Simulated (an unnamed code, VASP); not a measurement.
Bi2S2O at 2 levels of theory: results, times and hardware

The system is a crystal of composition Bi2S2O. A relaxation of cell and atoms at the r²SCAN+rVV10 level (10 atoms, 6×6×6 k mesh) needed 3.2 min in the unnamed code, on 4 threads of an Arm Neoverse V2.

Starting cell: 10 atoms, space group Ibam, edges of 7.060, 7.060 and 5.655 Å, angles of 113.6°, 113.6° and 102.1°, 21.24 Å³ per atom. Relaxation of cell and atoms, computed with the unnamed code. Settings: plane waves to 500 eV with PAW; a 6×6×6 k mesh; no spin polarisation. r²SCAN+rVV10 took 3.2 min on 4 threads of an Arm Neoverse V2. Result: relaxed volume 21.63 Å³/atom, gap 1.63 eV.

The cell is the same as at the start above. Single point with forces, stress and fields on a grid, run with VASP 6.6.1. Settings: plane waves to 600 eV with PAW (Bi_d, O, S); a 4×4×6 k mesh; no spin polarisation; PBEsol, with 1 MPI rank on an Intel Xeon (Emerald Rapids). Result: gap 1.30 eV, pressure 0.0 GPa, largest force 0.019 eV/Å.

The r²SCAN+rVV10 run was launched with:
    dft run input.yaml --threads 4 --pin off --max-ram 4608MiB --backend cpu --events-out ev --progress --plain --runs-dir out

Times are wall-clock times, each measured once on a shared host, where other jobs can slow it. The unnamed code was a development build of December 2026, and later builds may differ in speed. Gaps are read on the k mesh, which can miss the band edges. Results belong to these settings; their convergence is not shown here.
